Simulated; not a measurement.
# How long does HSE06 take for Sc5Ga11N16?

The system is a periodic cell of composition Sc5Ga11N16. A run at the HSE06 level (96 atoms, 1×1×1 k mesh) finished in 46 s, on one NVIDIA GB300 GPU and 8 threads of an Arm Neoverse V2.

Cell: 96 atoms, space group P1, edges of 9.858, 11.414 and 10.390 Å, angles of 90°, 12.18 Å³ per atom. Single point with forces, populations and analysis of states, run with an electronic-structure code. Settings: plane waves to 420 eV with PAW; a 1×1×1 k mesh; no spin polarisation. HSE06 took 46 s on one NVIDIA GB300 GPU and 8 threads of an Arm Neoverse V2. Result: gap 3.72 eV, largest force 0.161 eV/Å.

Starting cell: 96 atoms, space group P1, edges of 10.021, 11.572 and 9.917 Å, angles of 90°, 11.98 Å³ per atom. Relaxation of the atoms and part of the cell, computed with an electronic-structure code. Further output: populations. Settings: plane waves to 420 eV with PAW; a 1×1×1 shifted k mesh; no spin polarisation; symmetry off. PBEsol took 15 s on one NVIDIA GB300 GPU and 8 threads of an Arm Neoverse V2. Result: relaxed volume 12.18 Å³/atom, gap 3.25 eV.

The HSE06 run was launched with `dft run in.yaml --threads 8 --pin off --max-ram 76000MiB --runs-dir r --events-out ev --progress --plain --backend cuda --devices 0,`.

Times are wall-clock times, each measured once on a shared host, where other jobs can slow it. Other jobs may have used the GPU too. The times of the program are those of a development build of December 2026. Gaps are read on the k mesh, which can miss the band edges. Results belong to these settings; their convergence is not shown here.
